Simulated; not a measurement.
# Timings for K8Ta8HO24: PBE, HSE06 and more

The system is a supercell of composition K8Ta8HO24 with a charge of +1 per cell. A run at the HSE06 level (41 atoms, 1×1×1 shifted k mesh) finished in 28 s, on 8 threads of an Intel Xeon Platinum 8488C (Sapphire Rapids). Every run below took under a minute.

Cell: 41 atoms, edges of 8.046 Å, angles of 90°, 12.71 Å³ per atom. Single points with forces, run with an electronic-structure code. Settings: no spin polarisation. Each one ran with 8 threads of an Intel Xeon Platinum 8488C (Sapphire Rapids).
- PBE (plane waves to 420 eV with PAW (an earlier set); 2×2×2 shifted mesh): 5.6 s; gap 3.06 eV, largest force 0.101 eV/Å
- r²SCAN (plane waves to 500 eV with PAW (an earlier set); 1×1×1 shifted mesh): 3.8 s; gap 3.51 eV, largest force 0.424 eV/Å
- HSE06 (plane waves to 420 eV with PAW (an earlier set); 1×1×1 shifted mesh): 28 s; gap 4.56 eV, largest force 0.554 eV/Å

No ratio to PBE is drawn for r²SCAN or HSE06, since the runs differ in settings.

The HSE06 run was launched with `dft run input.yaml --threads 8 --pin off --max-ram 18841MiB --backend cpu --events-out ev --progress --plain --runs-dir out`.

Times are wall-clock times, each measured once on a shared host, where other jobs can slow it. The times of the program are those of a development build of December 2026. Gaps lie between the cell's highest filled and lowest empty level on the k mesh. The 1×1×1 mesh is coarse, and a denser one would cost more. The results hold for the settings shown, and need not be converged.
